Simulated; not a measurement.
# Timings for C3H9ClFNO2W: PBE0 and PBE-QIDH

C3H9ClFNO2W has 18 atoms, and is taken here with a charge of −1 and with spin multiplicity 2. A run at the PBE-QIDH/def2-TZVPD level (438 basis functions) finished in 11 s, on one NVIDIA H100 GPU and 4 threads of an AMD EPYC 7R13 (Zen 3).

Neighbour distances include: W–Cl 2.32 Å, W–F 1.93 Å, W–O 1.87 Å, W–N 1.72 Å. Single points with forces, run with an electronic-structure code. Settings: def2-TZVPD (438 functions); core potential. Each one ran with one NVIDIA H100 GPU and 4 threads of an AMD EPYC 7R13 (Zen 3).
- PBE0 (restricted open-shell; no search from other starts): 7.0 s; energy −951.86476 hartree
- PBE-QIDH (12 frozen orbitals; unrestricted): 11 s; energy −951.60441 hartree

No ratio is drawn from the two times, since the runs differ in settings.

The PBE-QIDH run was launched with `dft run in.yaml --threads 4 --pin off --events-out ev --progress --plain --max-ram 41984MiB --backend cuda --devices 0, --max-vram 37GiB`.

Times are wall-clock times, each measured once on a shared host, where other jobs can slow it. Other jobs may have used the GPU too. The program was a development build of December 2026, and later builds may differ in speed. Unless noted, its times include a search for a lower state from other starts. The results hold for the settings shown, and need not be converged.
